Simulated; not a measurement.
# How long does HSE06 take for Y2Zn30Se32?

The system is a supercell of composition Y2Zn30Se32. A run at the HSE06 level (64 atoms, 1×1×1 shifted k mesh) finished in 82 s, on one NVIDIA H100 GPU and 4 threads of an AMD EPYC 7R13 (Zen 3).

Cell: 64 atoms, edges of 11.267 Å, angles of 90°, 22.35 Å³ per atom. Single point with forces, populations and analysis of states, computed with an electronic-structure code. Settings: plane waves to 420 eV with PAW; a 1×1×1 shifted k mesh; no spin polarisation; symmetry off. HSE06 took 82 s on one NVIDIA H100 GPU and 4 threads of an AMD EPYC 7R13 (Zen 3). Result: gap 2.33 eV, largest force 0.196 eV/Å.

A busy host probably lengthened the run of HSE06.

Starting cell: 64 atoms, edges of 11.267 Å, angles of 90°, 22.35 Å³ per atom. Its atoms' positions may differ from those above. Relaxation of the atoms, computed with an electronic-structure code. Further output: populations. Settings: plane waves to 420 eV with PAW; a 1×1×1 shifted k mesh; no spin polarisation; symmetry off. PBEsol took 12 s on one NVIDIA H100 GPU and 4 threads of an AMD EPYC 7R13 (Zen 3). Result: gap 0.19 eV.

The HSE06 run was launched with `dft run in.yaml --threads 4 --pin off --max-ram 42750MiB --runs-dir r --events-out ev --progress --plain --backend cuda --devices 0, --max-vram 37GiB`.

Times are wall-clock times, each measured once on a host shared with other jobs, which makes it rough. Other jobs may have used the GPU too. The times of the program are those of a development build of December 2026. Gaps lie between the cell's highest filled and lowest empty level on the k mesh. Results belong to these settings; their convergence is not shown here.
